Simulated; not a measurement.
# How long does r²SCAN take for PdTl?

The system is a crystal of composition PdTl. A run at the r²SCAN level (2 atoms, 8×8×8 k mesh) finished in 16 s, on 1 thread of an Arm Neoverse V2, building on an earlier run. Every run below took under five minutes.

Cell: 2 atoms, space group Fm-3m, edges of 4.034 Å, angles of 60°, 23.21 Å³ per atom. Single points with forces, stress, bands on a path, DOS, Bader charges, populations and fields on a grid, computed with an electronic-structure code. Settings: an 8×8×8 k mesh; started from an earlier run.
- PBE+SOC (plane waves to 420 eV with fully relativistic PAW; noncollinear spin): 66 s on 2 threads of an Arm Neoverse V1; no gap, pressure −3.8 GPa
- r²SCAN (plane waves to 500 eV with PAW; no spin polarisation): 16 s on 1 thread of an Arm Neoverse V2; no gap, pressure −5.7 GPa

No cost ratio is given, since the runs differ in hardware and settings.

The r²SCAN run was launched with `dft run input.yaml --threads 1 --pin off --max-ram 2560MiB --backend cpu --events-out ev --progress --plain --runs-dir out`.

Times are wall-clock times, each measured once on a host shared with other jobs, which makes it rough. The program was a development build of December 2026, and later builds may differ in speed. Some runs may not have reached the lowest state. The results hold for the settings shown, and need not be converged.
